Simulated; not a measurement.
C2H5NOZn at 2 levels of theory: results, times and hardware

C2H5NOZn has 10 atoms, and is taken here as neutral and with spin multiplicity 3, which need not be its ground state. A run at the B3LYP-D4/def2-TZVP level (202 basis functions) needed 17 s, on 2 threads of an AMD EPYC 7R13 (Zen 3). Every run below took under a minute.

Neighbour distances include: Zn–O 1.70 Å, Zn–N 2.22 Å, Zn–C 1.82 to 2.28 Å, C–O 1.28 Å. The geometry need not be a minimum. Single point with forces, computed with an electronic-structure code. Settings: def2-TZVP (202 functions); unrestricted; density fitting. B3LYP-D4 took 17 s on 2 threads of an AMD EPYC 7R13 (Zen 3). Result: energy −1988.49485 hartree, dipole 5.39 D.

Another geometry was used too. Neighbour distances include: Zn–O 1.82 Å, Zn–N 2.39 Å, Zn–C 1.95 to 2.45 Å, C–O 1.36 Å. The geometry need not be a minimum. Single point with forces, run with an electronic-structure code. Settings: def2-mTZVP (129 functions); unrestricted; no search from other starts. BLYP-D4 took 3.4 s on 2 threads of an AMD EPYC 7R13 (Zen 3). Result: energy −1988.53307 hartree, dipole 4.88 D.

The B3LYP-D4/def2-TZVP run was launched with:
    dft run in.yaml --threads 2 --pin off --events-out ev --progress --plain --max-ram 32768MiB --backend cpu

Times are wall-clock times, each measured once on a shared host, where other jobs can slow it. The program was a development build of December 2026, and later builds may differ in speed. Unless noted, its times include a search for a lower state from other starts. Results belong to these settings; their convergence is not shown here.
